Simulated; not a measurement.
CH2GaSi: results and run times by method

CH2GaSi (SMILES [SiH2]=[C][Ga]) has 5 atoms, and is taken here as neutral and with spin multiplicity 2. A run at the r²SCAN-D4/def2-SVP level (74 basis functions) took 5.1 s, on 1 thread of an Arm Neoverse V2. Every run below took under ten seconds.

Neighbour distances: Ga–C 2.04 Å, Si–C 1.75 Å, Si–H 1.47 to 1.48 Å. Single points, computed with an electronic-structure code. Settings: unrestricted. Each run used 1 thread of an Arm Neoverse V2.

Method     Basis                    Energy (hartree)  Wall time  Notes
r²SCAN-D4  def2-SVP (74 functions)  −2253.09372       5.1 s      no search from other starts
HF         STO-3G (34 functions)    −2225.01887       6.9 s

No ratio is drawn from the two times, since the runs differ in settings. ⟨S²⟩ of the unrestricted determinant reaches 2.27, against 0.75 for a pure spin state.

The r²SCAN-D4/def2-SVP run was launched with:
    dft run input.yaml --threads 1 --pin off --max-ram 2610MiB --events-out events.jsonl --progress --plain --runs-dir runs

Times are wall-clock times, each measured once on a host shared with other jobs, which makes it rough. The times of the program are those of a development build of December 2026. Unless noted, its times include a search for a lower state from other starts. Results belong to these settings; their convergence is not shown here.
